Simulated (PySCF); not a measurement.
# The cost of calculations on C6H6N

C6H6N (SMILES C=N[c-]1cccc1) has 13 atoms, and is taken here with a charge of −1 and with spin multiplicity 1. An NMR calculation at the PBE0/pcSseg-1 level (149 basis functions) finished in 36 s in PySCF, on 1 thread of an AMD EPYC 7R43 (Zen 3). Every run below took under a minute.

Neighbour distances: C–N 1.27 to 1.36 Å, C–C 1.38 to 1.42 Å, C–H 1.08 to 1.10 Å. NMR calculations with field gradients and a triplet excitation, run with PySCF 2.14.0 (with in-house routines). Settings: pcSseg-1 (149 functions); density fitting. Each one ran with 1 thread of an AMD EPYC 7R43 (Zen 3).
- BLYP: 35 s; mean C shielding 68.1 ppm, mean H shielding 26.03 ppm, HOMO–LUMO gap 2.81 eV
- PBE0 (also fields on a grid): 36 s; mean C shielding 75.5 ppm, mean H shielding 25.80 ppm, HOMO–LUMO gap 4.51 eV

No cost ratio is given, since the runs differ in settings.

Times are wall-clock times, each measured once on a host shared with other jobs, which makes it rough. The results hold for the settings shown, and need not be converged.
